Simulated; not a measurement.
# Timings for C4H11FSi: HF and r²SCAN

C4H11FSi (SMILES CCCC[SiH2]F) has 17 atoms, and is taken here as neutral and with spin multiplicity 1. A run at the r²SCAN-D4/def2-SVP level (143 basis functions) finished in 3.6 s, on 2 threads of an Arm Neoverse V1. Every run below took under ten seconds.

Neighbour distances include: Si–F 1.61 Å, Si–C 1.90 Å, C–C 1.52 to 1.53 Å, Si–H 1.46 Å. Single points, computed with an electronic-structure code. Hardware for each run: 2 threads of an Arm Neoverse V1.
- r²SCAN-D4 (def2-SVP, 143 functions; no search from other starts): 3.6 s; energy −547.98609 hartree
- HF (STO-3G, 45 functions): 0.28 s; energy −539.71984 hartree

No cost ratio is given, since the runs differ in settings.

The r²SCAN-D4/def2-SVP run was launched with `dft run input.yaml --threads 2 --pin off --max-ram 4350MiB --events-out events.jsonl --progress --plain --runs-dir runs`.

Times are wall-clock times, each measured once on a shared host, where other jobs can slow it. The times of the program are those of a development build of December 2026. Unless noted, its times include a search for a lower state from other starts. The results hold for the settings shown, and need not be converged.
